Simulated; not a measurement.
What PBE and CCSD(T) cost for VO2

VO2 has 3 atoms, and is taken here with a charge of +1 and with spin multiplicity 1. A run at the CCSD(T)/def2-TZVPP level (126 basis functions) finished in 12 s, on 4 threads of an Arm Neoverse V1, building on an earlier run. Every run below took under a minute.

Neighbour distances: V–O 1.73 Å, O–O 1.43 Å. Single points, computed with an electronic-structure code. Settings: no search from other starts. Hardware for each run: 4 threads of an Arm Neoverse V1.

Method      Basis                       Energy (hartree)  Correlation energy (hartree)  HOMO–LUMO gap (eV)  Wall time  Notes
BLYP-D4     def2-TZVP (107 functions)   −1094.14115       –                             –                   0.75 s     started from an earlier run
PBE-D4      def2-TZVP (107 functions)   −1093.73487       –                             –                   0.70 s     started from an earlier run
r²SCAN-D4   def2-TZVP (107 functions)   −1093.98762       –                             0.27                1.9 s      started from an earlier run; also forces
HF          6-31G (45 functions)        −1091.98192       –                             11.72               0.30 s
B3LYP-D4    def2-TZVP (107 functions)   −1094.09735       –                             2.67                1.9 s      started from an earlier run
r²SCAN0-D4  def2-TZVP (107 functions)   −1093.90403       –                             3.85                3.6 s      started from an earlier run
ωB97X-V     def2-TZVP (107 functions)   −1093.89084       –                             8.61                6.5 s      started from an earlier run
PBE-QIDH    def2-TZVP (107 functions)   −1093.53670       –                             –                   1.8 s      7 frozen orbitals; started from an earlier run
MP2         def2-TZVP (107 functions)   −1093.07397       −0.86345                      –                   2.4 s      7 frozen orbitals; started from an earlier run
CCSD(T)     def2-TZVPP (126 functions)  −1093.19304       −0.97772                      –                   12 s       7 frozen orbitals; started from an earlier run

No ratio to PBE-D4/def2-TZVP is drawn for the higher levels, because of different settings or a start from an earlier run. The T1 diagnostic reaches 0.050, so coupled cluster is less dependable here than usual.

The CCSD(T)/def2-TZVPP run was launched with:
    dft run in.yaml --threads 4 --pin off --events-out ev --progress --plain --max-ram 3916MiB

Each time is the wall time of a single run on a shared host, where other jobs can slow it. The program was a development build of December 2026, and later builds may differ in speed. The results hold for the settings shown, and need not be converged.
